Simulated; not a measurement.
# What PBE0 and B3LYP cost for WH6F

WH6F has 8 atoms, and is taken here as neutral and with spin multiplicity 2. A geometry optimisation at the B3LYP-D4/def2-SVP level (76 basis functions) finished in 27 s, on 2 threads of an Intel Xeon Platinum 8488C (Sapphire Rapids). Every run below took under a minute.

Neighbour distances at the start: W–F 1.85 Å, W–H 1.69 to 1.70 Å, H–H 0.72 Å. No bond of normal length joins WH4F and H2, which come within 2.24 Å. Geometry optimisation, run with an electronic-structure code. Settings: def2-SVP (76 functions); unrestricted; core potential. B3LYP-D4 took 27 s on 2 threads of an Intel Xeon Platinum 8488C (Sapphire Rapids). Result: energy −170.42401 hartree, dipole 0.75 D.

Neighbour distances at the start: W–F 1.85 Å, W–H 1.68 to 1.69 Å, H–H 0.72 Å. No bond of normal length joins WH4F and H2, which come within 2.24 Å. Geometry optimisation, computed with an electronic-structure code. Settings: def2-SVP (76 functions); unrestricted; core potential. PBE0 took 16 s on 2 threads of an Arm Neoverse V2. Result: energy −170.25950 hartree, dipole 0.69 D.

The B3LYP-D4 run was launched with `dft run input.yaml --threads 2 --pin off --max-ram 3072MiB --backend cpu --events-out ev --progress --plain --runs-dir out`.

Each time is the wall time of a single run on a shared host, where other jobs can slow it. The times of the program are those of a development build of December 2026. Unless noted, its times include a search for a lower state from other starts. The results hold for the settings shown, and need not be converged.
